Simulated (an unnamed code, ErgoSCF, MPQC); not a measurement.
What LDA and CCSD(T) cost for CH3BO

CH3BO (SMILES BC=O) has 6 atoms, and is taken here as neutral and with spin multiplicity 1. A run at the CCSD(T)/def2-TZVPP level (135 basis functions) finished in 8.0 s in the unnamed code, on 2 threads of an Arm Neoverse V1.

Neighbour distances: C–O 1.22 Å, B–C 1.54 Å, C–H 1.10 Å, B–H 1.19 Å. Single points, run with the unnamed code. Each one ran with 2 threads of an Arm Neoverse V1.

Method     Basis                       Energy (hartree)  Correlation energy (hartree)  HOMO–LUMO gap (eV)  Dipole (D)  Wall time  Notes
LDA        def2-TZVPP (135 functions)  −138.77748        –                             3.59                –           0.60 s
BLYP-D4    def2-TZVPP (135 functions)  −139.95193        –                             3.74                –           0.90 s
B97M-V     def2-TZVPP (135 functions)  −139.96779        –                             4.37                –           4.0 s
r²SCAN-D4  def2-TZVPP (135 functions)  −139.90032        –                             4.18                1.98        2.0 s      also forces
BHLYP-D4   def2-TZVPP (135 functions)  −139.90724        –                             8.93                –           1.2 s
HSE06-D4   def2-TZVPP (135 functions)  −139.80535        –                             5.51                –           1.2 s
PBE0-D4    def2-TZVPP (135 functions)  −139.81305        –                             6.31                –           1.1 s
B2PLYP     def2-TZVPP (135 functions)  −139.87146        –                             –                   –           1.9 s      3 frozen orbitals
MP2        def2-QZVPP (261 functions)  −139.69377        −0.52549                      –                   –           5.5 s      3 frozen orbitals
RPA@PBE    def2-TZVPP (135 functions)  −139.93660        −0.81442                      –                   –           1.8 s      3 frozen orbitals
CCSD(T)    def2-TZVPP (135 functions)  −139.69467        −0.53289                      –                   –           8.0 s      3 frozen orbitals

With matching settings and hardware, B2PLYP/def2-TZVPP took about 0.47 times as long as B97M-V/def2-TZVPP, RPA@PBE/def2-TZVPP about 0.44 times and CCSD(T)/def2-TZVPP about 2.0 times. A ratio under one can come from fewer iterations or a quieter host. No ratio to B97M-V/def2-TZVPP is drawn for MP2/def2-QZVPP, since the runs differ in settings.

Another geometry was used too. Neighbour distances: C–O 1.20 Å, B–C 1.53 Å, C–H 1.15 Å, B–H 1.17 Å. Single points, run with ErgoSCF 3.8. Each one ran with 1 thread of an Arm Neoverse V1.

Method  Basis                    Energy (hartree)  Dipole (D)  Wall time
KT2     cc-pVTZ (132 functions)  −142.24814        2.03        3.8 min
B3LYP   6-31G* (48 functions)    −139.92218        2.20        12 s

No cost ratio is given, since the runs differ in settings.

The geometry is the same as just above. Single points, run with MPQC 2.3.1. Settings: started from an earlier run. Hardware for each run: 1 thread of an Arm Neoverse V1.

Method  Basis                       Energy (hartree)  HOMO–LUMO gap (eV)  Wall time  Notes
BLYP    6-311G** (72 functions)     −139.91951        2.65                52 s       also forces
PBE0    aug-pcseg-1 (96 functions)  −139.73189        5.19                1.9 min

No cost ratio is given, since the runs differ in settings.

The CCSD(T)/def2-TZVPP run was launched with:
    dft run in.yaml --threads 2 --pin off --events-out ev --progress --plain --max-ram 4352MiB

Each time is the wall time of a single run on a host shared with other jobs, which makes it rough. The unnamed code was a development build of December 2026, and later builds may differ in speed. Unless noted, its times include a search for a lower state from other starts. Results belong to these settings; their convergence is not shown here.
